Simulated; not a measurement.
# RuTl2N3 at 2 levels of theory: results, times and hardware

The system is a crystal of composition RuTl2N3. A run at the r²SCAN level (6 atoms, 6×6×10 k mesh) finished in 69 s, on 1 thread of an Arm Neoverse N1. Every run below took under five minutes.

Starting cell: 6 atoms, space group P-62m, edges of 6.012, 6.012 and 3.521 Å, angles of 90°, 90° and 120°, 18.37 Å³ per atom. Relaxation of cell and atoms, run with an electronic-structure code. Settings: plane waves to 420 eV with PAW; a 6×6×10 k mesh; no spin polarisation. PBE took 3.3 min on 1 thread of an Arm Neoverse N1. Result: relaxed volume 18.27 Å³/atom, no gap.

Another cell: 6 atoms, space group P-62m, edges of 6.083, 6.083 and 3.422 Å, angles of 90°, 90° and 120°, 18.27 Å³ per atom. Single point with forces and stress, run with an electronic-structure code. Settings: plane waves to 500 eV with PAW; a 6×6×10 k mesh; no spin polarisation. r²SCAN took 69 s on 1 thread of an Arm Neoverse N1. Result: no gap, pressure −2.8 GPa, largest force 0.420 eV/Å.

The r²SCAN run was launched with `dft run input.yaml --threads 1 --pin off --max-ram 2560MiB --backend cpu --events-out ev --progress --plain --runs-dir out`.

Each time is the wall time of a single run on a shared host, where other jobs can slow it. The times of the program are those of a development build of December 2026. The results hold for the settings shown, and need not be converged.
